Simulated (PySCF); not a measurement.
# The cost of calculations on C5H9NSi

C5H9NSi (SMILES C#C[SiH]1CCCN1) has 16 atoms, and is taken here as neutral and with spin multiplicity 1. An NMR calculation at the PBE0/pcSseg-1 level (171 basis functions) needed 20 s in PySCF, on 1 thread of an Arm Neoverse V2.

Neighbour distances include: Si–N 1.72 Å, Si–C 1.85 to 1.90 Å, C–N 1.45 Å, C–C 1.20 to 1.53 Å. NMR calculations, computed with PySCF 2.14.0 (with in-house routines). Settings: density fitting. Each one ran with 1 thread of an Arm Neoverse V2.

| Method | Basis | Mean C shielding (ppm) | Mean H shielding (ppm) | HOMO–LUMO gap (eV) | Wall time | Notes |
| --- | --- | --- | --- | --- | --- | --- |
| B3LYP | ANO-RCC-VDZP (147 functions) | 133.0 | 29.57 | 6.24 | 27 s |  |
| BHandHLYP | aug-cc-pVDZ (246 functions) | 145.2 | 29.84 | 8.10 | 31 s | also field gradients |
| PBE0 | pcSseg-1 (171 functions) | 129.8 | 29.52 | 6.69 | 20 s | also field gradients |

No ratio to B3LYP/ANO-RCC-VDZP is drawn for BHandHLYP/aug-cc-pVDZ or PBE0/pcSseg-1, since the runs differ in settings.

Times are wall-clock times, each measured once on a shared host, where other jobs can slow it. Results belong to these settings; their convergence is not shown here.
